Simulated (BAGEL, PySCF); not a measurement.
# How long does G₀W₀@PBE take for C3H3NO?

C3H3NO (SMILES C#CN=CO) has 8 atoms, and is taken here as neutral and with spin multiplicity 1. A run at the G₀W₀@PBE/cc-pVDZ level (85 basis functions) finished in 39 s in PySCF, on 1 thread of an Arm Neoverse V2. Every run below took under a minute.

Neighbour distances include: C–O 1.32 Å, C–N 1.27 to 1.33 Å, C–C 1.20 Å, O–H 0.97 Å. Single points, run with BAGEL 1.2.2. Settings: density fitting with qzvpp-jkfit. Hardware for each run: 1 thread of an Arm Neoverse V1.
- HF (cc-pVQZ, 365 functions): 11 s; energy −244.68521 hartree, HOMO–LUMO gap 12.66 eV, dipole 1.49 D
- B3LYP (6-31G*, 76 functions): 6.6 s; energy −245.99738 hartree, HOMO–LUMO gap 5.85 eV, dipole 1.16 D
- PBE0 (6-31G*, 76 functions): 6.6 s; energy −245.71662 hartree, HOMO–LUMO gap 6.31 eV, dipole 1.20 D

No ratio to HF/cc-pVQZ is drawn for B3LYP/6-31G* or PBE0/6-31G*, since the runs differ in settings.

The geometry is the same as above. Single points, computed with PySCF 2.14.0.
- G₀W₀@PBE (cc-pVDZ, 85 functions): 39 s on 1 thread of an Arm Neoverse V2; HOMO–LUMO gap 10.29 eV
- G₀W₀@PBE0 (6-31G*, 76 functions): 16 s on 1 thread of an Arm Neoverse V1; HOMO–LUMO gap 11.01 eV

No cost ratio is given, since the runs differ in hardware and settings. The GW gap is that between quasiparticle levels.

The G₀W₀@PBE/cc-pVDZ run was launched with `OMP_NUM_THREADS=1 python run.py`.

Each time is the wall time of a single run on a shared host, where other jobs can slow it. The results hold for the settings shown, and need not be converged.
